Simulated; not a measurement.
# How long does r²SCAN take for Sb2O3?

The system is a crystal of composition Sb2O3. A relaxation of cell and atoms at the r²SCAN level (20 atoms, 4×4×4 k mesh) finished in 2.8 min, on 4 threads of an Intel Xeon at 2.6 GHz (Ice Lake). Every run below took under five minutes.

Starting cell: 20 atoms, space group Fd-3m, edges of 7.934 Å, angles of 60°, 17.66 Å³ per atom. Relaxations of cell and atoms, computed with an electronic-structure code. Settings: a 4×4×4 k mesh; no spin polarisation.

| Method | Basis | Relaxed volume (Å³/atom) | Gap (eV) | Wall time | Hardware |
| --- | --- | --- | --- | --- | --- |
| PBE | PAW (an earlier set), 420 eV | 19.36 | 3.46 | 71 s | 4 threads, Intel Xeon at 2.3 GHz |
| PBEsol | PAW (an earlier set), 420 eV | 16.92 | 2.97 | 54 s | 4 threads, Intel Xeon at 2.3 GHz |
| r²SCAN | PAW (an earlier set), 500 eV | 18.06 | 3.68 | 2.8 min | 4 threads, Intel Xeon at 2.6 GHz (Ice Lake) |

No ratio to PBE is drawn for r²SCAN, since the runs differ in hardware and settings.

The r²SCAN run was launched with `dft run input.yaml --threads 4 --pin off --max-ram 6144MiB --backend cpu --events-out ev --progress --plain --runs-dir out`.

Each time is the wall time of a single run on a host shared with other jobs, which makes it rough. The program was a development build of December 2026, and later builds may differ in speed. Gaps are read on the k mesh, which can miss the band edges. The results hold for the settings shown, and need not be converged.
